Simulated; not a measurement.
Timings for C7H10Cl3HfN: PBE, PBE0 and more

C7H10Cl3HfN has 22 atoms, and is taken here with a charge of −1 and with spin multiplicity 2. A run at the PBE0-D4/def2-TZVP level (459 basis functions) needed 16 s, on one NVIDIA H100 GPU and 2 threads of an AMD EPYC 7R13 (Zen 3).

Neighbour distances include: Hf–Cl 2.38 to 2.39 Å, Hf–C 2.48 to 2.57 Å, C–N 1.37 to 1.45 Å, C–C 1.42 to 1.44 Å. Single points, run with an electronic-structure code. Settings: def2-TZVP (459 functions); unrestricted; no search from other starts; density fitting; core potential. Each run used one NVIDIA H100 GPU and 2 threads of an AMD EPYC 7R13 (Zen 3).

Method   Energy (hartree)  Wall time  Notes
BLYP-D4  −1756.43032       13 s       started from an earlier run
PBE-D4   −1755.63320       11 s       started from an earlier run
PBE0-D4  −1755.74828       16 s

No ratio to PBE-D4 is drawn for PBE0-D4, since the runs differ in settings. The highest filled level lies above zero in at least one run, where the extra charge is then held only by the finite basis. A busy host probably lengthened the runs of BLYP-D4, PBE-D4 and PBE0-D4.

The PBE0-D4 run was launched with:
    dft run in.yaml --threads 2 --pin off --events-out ev --progress --plain --max-ram 32768MiB --backend cuda --devices 0, --max-vram 18GiB

Each time is the wall time of a single run on a shared host, where other jobs can slow it. Other jobs may have used the GPU too. The times of the program are those of a development build of December 2026. Results belong to these settings; their convergence is not shown here.
